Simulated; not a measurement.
How long does r²SCAN take for SiPH3?

SiPH3 has 5 atoms, and is taken here as neutral and with spin multiplicity 1. A run at the r²SCAN-D4/def2-SVP level (51 basis functions) needed 0.52 s, on 1 thread of an Intel Xeon 6975P-C (Granite Rapids). Every run below took under ten seconds.

Neighbour distances: Si–P 2.24 Å, P–H 1.38 to 1.43 Å. Single points, computed with an electronic-structure code. Each one ran with 1 thread of an Intel Xeon 6975P-C (Granite Rapids).

Method     Basis                    Energy (hartree)  HOMO–LUMO gap (eV)  Wall time  Notes
r²SCAN-D4  def2-SVP (51 functions)  −632.24716        0.32                0.52 s     no search from other starts
HF         STO-3G (21 functions)    −624.01723        –                   0.08 s

No ratio is drawn from the two times, since the runs differ in settings.

The r²SCAN-D4/def2-SVP run was launched with:
    dft run input.yaml --threads 1 --pin off --max-ram 2610MiB --events-out events.jsonl --progress --plain --runs-dir runs

Times are wall-clock times, each measured once on a shared host, where other jobs can slow it. The program was a development build of December 2026, and later builds may differ in speed. Unless noted, its times include a search for a lower state from other starts. The results hold for the settings shown, and need not be converged.
